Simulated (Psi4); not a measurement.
# What PBE and TPSS cost for C3H2N

C3H2N (SMILES [CH]=CC#N) has 6 atoms, and is taken here as neutral and with spin multiplicity 2. A run at the TPSS/cc-pVTZ level (148 basis functions) took 3.5 min in Psi4, on 1 thread of an Intel Xeon Platinum 8259CL (Cascade Lake). Every run below took under five minutes.

Neighbour distances: C–N 1.14 Å, C–C 1.30 to 1.42 Å, C–H 1.07 to 1.08 Å. Single points, run with Psi4 1.11. Settings: unrestricted.
- KT2 (aug-cc-pVTZ, 230 functions; density fitting): 22 s on 1 thread of an Intel Xeon Platinum 8581C (Emerald Rapids); energy −173.19467 hartree, dipole 3.17 D
- PBE (pcseg-1, 66 functions): 40 s on 1 thread of an AMD EPYC 7571; energy −169.89792 hartree, dipole 3.01 D
- TPSS (cc-pVTZ, 148 functions): 3.5 min on 1 thread of an Intel Xeon Platinum 8259CL (Cascade Lake); energy −170.23250 hartree, dipole 3.12 D
- HF (3-21G, 40 functions): 1.3 s on 1 thread of an Intel Xeon Platinum 8581C (Emerald Rapids); energy −168.18054 hartree, dipole 3.18 D
- B3LYP (6-31G*, 60 functions; also forces): 27 s on 1 thread of an Intel Xeon Platinum 8259CL (Cascade Lake); energy −170.13521 hartree, dipole 3.17 D
- CCSD (3-21G, 40 functions; 4 frozen orbitals): 6.6 s on 1 thread of an Intel Xeon Platinum 8259CL (Cascade Lake); energy −168.54489 hartree, correlation energy −0.36435 hartree

No ratio to PBE/pcseg-1 is drawn for TPSS/cc-pVTZ, B3LYP/6-31G* or CCSD/3-21G, since the runs differ in hardware and settings. ⟨S²⟩ of the unrestricted determinant reaches 1.16, against 0.75 for a pure spin state. The T1 diagnostic reaches 0.067, so coupled cluster is less dependable here than usual.

The TPSS/cc-pVTZ run was launched with `psi4 -n 1 input.in input.out`.

Times are wall-clock times, each measured once on a host shared with other jobs, which makes it rough. The results hold for the settings shown, and need not be converged.
